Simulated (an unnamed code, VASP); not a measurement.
# The cost of calculations on Ba2GeS4

The system is a crystal of composition Ba2GeS4. A relaxation of cell and atoms at the r²SCAN+rVV10 level (7 atoms, 4×4×6 k mesh) needed 85 min in VASP, with 1 MPI rank on an AMD EPYC (Zen 5).

Starting cell: 7 atoms, space group P4/mmm, edges of 7.049, 7.049 and 4.082 Å, angles of 90°, 28.98 Å³ per atom. Relaxation of cell and atoms, computed with VASP 6.6.1. Settings: plane waves to 550 eV with PAW (Ba_sv, Ge_d, S); a 4×4×6 k mesh; no spin polarisation. r²SCAN+rVV10 took 85 min with 1 MPI rank on an AMD EPYC (Zen 5). Result: relaxed volume 30.15 Å³/atom, gap 0.40 eV.

The time of r²SCAN+rVV10 includes a first relaxation with PBE, which took 13 min.

Starting cell: 7 atoms, space group P4/mmm, edges of 7.121, 7.121 and 4.133 Å, angles of 90°, 29.94 Å³ per atom. Relaxation of cell and atoms, computed with the unnamed code. Further output: fields on a grid. Settings: plane waves to 420 eV with PAW; a 4×4×6 k mesh; no spin polarisation; PBEsol. Result: relaxed volume 28.98 Å³/atom, gap 0.18 eV.

Each step of the r²SCAN+rVV10 run was launched with `mpirun -np 1 vasp_std > vasp.out`.

Times are wall-clock times, each measured once on a host shared with other jobs, which makes it rough. Gaps are read on the k mesh, which can miss the band edges. The results hold for the settings shown, and need not be converged.
